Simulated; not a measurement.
# What PBE and r²SCAN cost for Sr2WPb3C2

The system is a crystal of composition Sr2WPb3C2. A run at the r²SCAN level (8 atoms, 6×6×6 k mesh) needed 30 s, on 1 thread of an Intel Xeon 6975P-C (Granite Rapids). Every run below took under five minutes.

Cell: 8 atoms, space group P6/mmm, edges of 6.499, 6.499 and 5.559 Å, angles of 90°, 90° and 120°, 25.42 Å³ per atom. Single points with forces and stress, run with an electronic-structure code. Settings: a 6×6×6 k mesh; no spin polarisation. Each run used 1 thread of an Intel Xeon 6975P-C (Granite Rapids).
- PBE (plane waves to 420 eV with PAW; also bands on a path, DOS, Bader charges, populations and fields on a grid): 1.8 min; no gap, pressure 0.0 GPa, largest force 0.008 eV/Å
- r²SCAN (plane waves to 500 eV with PAW): 30 s; no gap, pressure −1.4 GPa, largest force 0.485 eV/Å

No cost ratio is given, since the runs differ in settings.

The r²SCAN run was launched with `dft run input.yaml --threads 1 --pin off --max-ram 2560MiB --backend cpu --events-out ev --progress --plain --runs-dir out`.

Each time is the wall time of a single run on a shared host, where other jobs can slow it. The program was a development build of December 2026, and later builds may differ in speed. Results belong to these settings; their convergence is not shown here.
